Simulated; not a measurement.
# CH5GaSi: results and run times by method

CH5GaSi (SMILES [CH3][Ga][SiH2+]) has 8 atoms, and is taken here with a charge of +1 and with spin multiplicity 2. A run at the CCSD(T)/def2-SVP level (89 basis functions) finished in 21 s, on 2 threads of an Intel Xeon at 2.5 GHz (Skylake/Cascade Lake). Every run below took under a minute.

Neighbour distances: Ga–Si 2.38 Å, Ga–C 1.94 Å, Si–H 1.48 Å, C–H 1.10 Å. Single points, run with an electronic-structure code. Settings: unrestricted. Each one ran with 2 threads of an Intel Xeon at 2.5 GHz (Skylake/Cascade Lake).
- PBE0 (def2-TZVPD, 179 functions; also forces): 13 s; energy −2254.75316 hartree
- MP2 (def2-TZVPP, 191 functions; 15 frozen orbitals): 14 s; energy −2253.19364 hartree, correlation energy −0.47741 hartree
- CCSD(T) (def2-SVP, 89 functions; 15 frozen orbitals): 21 s; energy −2252.78343 hartree, correlation energy −0.46225 hartree

No ratio to PBE0/def2-TZVPD is drawn for MP2/def2-TZVPP or CCSD(T)/def2-SVP, since the runs differ in settings.

Another geometry was used too. Neighbour distances: Ga–Si 2.57 Å, Ga–C 2.11 Å, Si–H 1.49 Å, C–H 1.09 to 1.10 Å. Single point, computed with an electronic-structure code. Settings: def2-SVP (89 functions); unrestricted; no search from other starts. r²SCAN-D4 took 4.2 s on 2 threads of an Intel Xeon at 2.5 GHz (Skylake/Cascade Lake). Result: energy −2254.71077 hartree.

The CCSD(T)/def2-SVP run was launched with `dft run input.yaml --threads 2 --pin off --max-ram 4350MiB --events-out events.jsonl --progress --plain --runs-dir runs`.

Each time is the wall time of a single run on a host shared with other jobs, which makes it rough. The program was a development build of December 2026, and later builds may differ in speed. Unless noted, its times include a search for a lower state from other starts. Results belong to these settings; their convergence is not shown here.
